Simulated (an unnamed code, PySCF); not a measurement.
What r²SCAN cost for C6H9Br

C6H9Br (SMILES BrC1C2CCC1C2) has 16 atoms, and is taken here as neutral and with spin multiplicity 1. A TDDFT calculation at the B3LYP/def2-SVPD level (233 basis functions) finished in PySCF.

Neighbour distances: C–Br 1.94 Å, C–C 1.53 to 1.55 Å, C–H 1.09 Å. Single points, run with the unnamed code. Each one ran with 4 threads of an Arm Neoverse V1.

Method     Basis                     Energy (hartree)  Wall time  Notes
r²SCAN-D4  def2-SVP (161 functions)  −2807.54534       2.9 s      no search from other starts
HF         STO-3G (57 functions)     −2774.35112       0.28 s

No ratio is drawn from the two times, since the runs differ in settings.

Another geometry was used too. Neighbour distances: C–Br 1.94 Å, C–C 1.53 to 1.56 Å, C–H 1.10 Å. TDDFT calculation with polarisability, run with PySCF 2.14.0 (with in-house routines). Settings: def2-SVPD (233 functions); density fitting; continuum solvent, chloroform; B3LYP (6 singlets). Result: lowest singlet excitation 6.03 eV, HOMO–LUMO gap 7.19 eV.

The r²SCAN-D4/def2-SVP run was launched with:
    dft run input.yaml --threads 4 --pin off --max-ram 7830MiB --events-out events.jsonl --progress --plain --runs-dir runs

Each time is the wall time of a single run on a host shared with other jobs, which makes it rough. The unnamed code was a development build of December 2026, and later builds may differ in speed. Unless noted, its times include a search for a lower state from other starts. The results hold for the settings shown, and need not be converged.
